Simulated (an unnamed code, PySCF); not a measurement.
# C3H5F3Si at 8 levels of theory: results, times and hardware

C3H5F3Si (SMILES C=C([SiH3])C(F)(F)F) has 12 atoms, and is taken here as neutral and with spin multiplicity 1.

Neighbour distances include: Si–C 1.89 Å, C–F 1.33 to 1.34 Å, C–C 1.34 to 1.50 Å, Si–H 1.49 Å. NMR calculations, computed with PySCF 2.14.0 (with in-house routines). Settings: pcSseg-1 (151 functions); density fitting. Each run used 1 thread of an Arm Neoverse V1.

| Method | Mean C shielding (ppm) | Mean H shielding (ppm) | HOMO–LUMO gap (eV) | Wall time |
| --- | --- | --- | --- | --- |
| KT2 | 51.6 | 26.09 | 5.37 | 22 s |
| PBE | 40.7 | 26.01 | 5.34 | 20 s |
| BHandHLYP | 45.5 | 26.32 | 9.71 | 14 s |
| CAM-B3LYP | 40.7 | 26.19 | 10.07 | 20 s |
| LC-ωPBE | 45.8 | 26.11 | 12.62 | 26 s |

At the same numerical settings on the same kind of machine, LC-ωPBE took about 1.3 times as long as PBE.

Another geometry was used too. Neighbour distances include: Si–C 1.90 Å, C–F 1.34 to 1.35 Å, C–C 1.34 to 1.51 Å, Si–H 1.49 Å. Single points, computed with the unnamed code. Hardware for each run: 2 threads of an Intel Xeon.

| Method | Basis | Energy (hartree) | Correlation energy (hartree) | Notes |
| --- | --- | --- | --- | --- |
| MP2 | def2-TZVPP (298 functions) | −705.28463 | −1.34380 | 11 frozen orbitals |
| CCSD(T) | def2-SVP (127 functions) | −704.45551 | −1.12059 | 11 frozen orbitals |

Another geometry was used too. Neighbour distances include: Si–C 1.90 Å, C–F 1.34 to 1.35 Å, C–C 1.32 to 1.49 Å, Si–H 1.46 Å. Single point, run with the unnamed code. Settings: def2-SVP (127 functions); no search from other starts; r²SCAN-D4 on 2 threads of an AMD EPYC (Zen 3). Result: energy −705.70099 hartree, HOMO–LUMO gap 5.91 eV.

The CCSD(T)/def2-SVP run was launched with `dft run input.yaml --threads 2 --pin off --max-ram 4350MiB --events-out events.jsonl --progress --plain --runs-dir runs`.

Each time is the wall time of a single run on a shared host, where other jobs can slow it. The results hold for the settings shown, and need not be converged.
